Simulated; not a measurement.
# LiZr8O16 at 3 levels of theory: results, times and hardware

The system is a supercell of composition LiZr8O16 with a charge of +1 per cell. A run at the HSE06 level (25 atoms, 1×1×1 shifted k mesh) needed 4.7 s, on one NVIDIA H100 GPU and 2 threads of an AMD EPYC 7R13 (Zen 3). Every run below took under ten seconds.

Cell: 25 atoms, edges of 7.511, 6.818 and 7.376 Å, angles of 63.8°, 65.7° and 61.7°, 11.54 Å³ per atom. Single points with forces, computed with an electronic-structure code. Settings: no spin polarisation. Hardware for each run: one NVIDIA H100 GPU and 2 threads of an AMD EPYC 7R13 (Zen 3).
- PBE (plane waves to 420 eV with PAW (an earlier set); 2×2×2 shifted mesh): 2.4 s; gap 3.86 eV, largest force 0.297 eV/Å
- r²SCAN (plane waves to 500 eV with PAW (an earlier set); 1×1×1 shifted mesh): 1.7 s; gap 4.51 eV, largest force 0.100 eV/Å
- HSE06 (plane waves to 420 eV with PAW (an earlier set); 1×1×1 shifted mesh): 4.7 s; gap 5.63 eV, largest force 0.210 eV/Å

No ratio to PBE is drawn for r²SCAN or HSE06, since the runs differ in settings.

Times are wall-clock times, each measured once on a shared host, where other jobs can slow it. Other jobs may have used the GPU too. The program was a development build of December 2026, and later builds may differ in speed. Gaps lie between the cell's highest filled and lowest empty level on the k mesh. The 1×1×1 mesh is coarse, and a denser one would cost more. Results belong to these settings; their convergence is not shown here.
